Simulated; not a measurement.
# Timings for C5H3BrOS: HF and r²SCAN

C5H3BrOS (SMILES O=c1ccscc1Br) has 11 atoms, and is taken here as neutral and with spin multiplicity 1. A run at the r²SCAN-D4/def2-SVP level (149 basis functions) took 3.9 s, on 4 threads of an Arm Neoverse N1. Every run below took under ten seconds.

Neighbour distances include: C–Br 1.90 Å, C–S 1.72 Å, C–O 1.22 Å, C–C 1.34 to 1.47 Å. Single points, run with an electronic-structure code. Hardware for each run: 4 threads of an Arm Neoverse N1.

| Method | Basis | Energy (hartree) | Wall time | Notes |
| --- | --- | --- | --- | --- |
| r²SCAN-D4 | def2-SVP (149 functions) | −3239.07212 | 3.9 s | no search from other starts |
| HF | STO-3G (60 functions) | −3200.40031 | 0.52 s |  |

No cost ratio is given, since the runs differ in settings.

The r²SCAN-D4/def2-SVP run was launched with `dft run input.yaml --threads 4 --pin off --max-ram 7830MiB --events-out events.jsonl --progress --plain --runs-dir runs`.

Times are wall-clock times, each measured once on a shared host, where other jobs can slow it. The times of the program are those of a development build of December 2026. Unless noted, its times include a search for a lower state from other starts. Results belong to these settings; their convergence is not shown here.
